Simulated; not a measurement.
# What r²SCAN and PBE0 cost for CH4BNaO

CH4BNaO (SMILES CB[O][Na]) has 8 atoms, and is taken here as neutral and with spin multiplicity 3, which need not be its ground state. A run at the PBE0/def2-TZVPD level (185 basis functions) took 8.1 s, on 2 threads of an Arm Neoverse V1. Every run below took under ten seconds.

Neighbour distances include: Na–O 1.99 Å, B–O 1.31 Å, B–C 1.60 Å, C–H 1.10 Å. Single point, computed with an electronic-structure code. Settings: def2-TZVPD (185 functions); unrestricted. PBE0 took 8.1 s on 2 threads of an Arm Neoverse V1. Result: energy −302.62787 hartree.

Another geometry was used too. Neighbour distances include: Na–O 1.99 Å, B–O 1.32 Å, B–C 1.60 Å, C–H 1.10 to 1.11 Å. Single point, computed with an electronic-structure code. Settings: def2-SVP (77 functions); unrestricted; no search from other starts. r²SCAN-D4 took 2.2 s on 2 threads of an Arm Neoverse V1. Result: energy −302.57008 hartree.

The PBE0/def2-TZVPD run was launched with `dft run input.yaml --threads 2 --pin off --max-ram 4350MiB --events-out events.jsonl --progress --plain --runs-dir runs`.

Times are wall-clock times, each measured once on a host shared with other jobs, which makes it rough. The program was a development build of December 2026, and later builds may differ in speed. Unless noted, its times include a search for a lower state from other starts. Results belong to these settings; their convergence is not shown here.
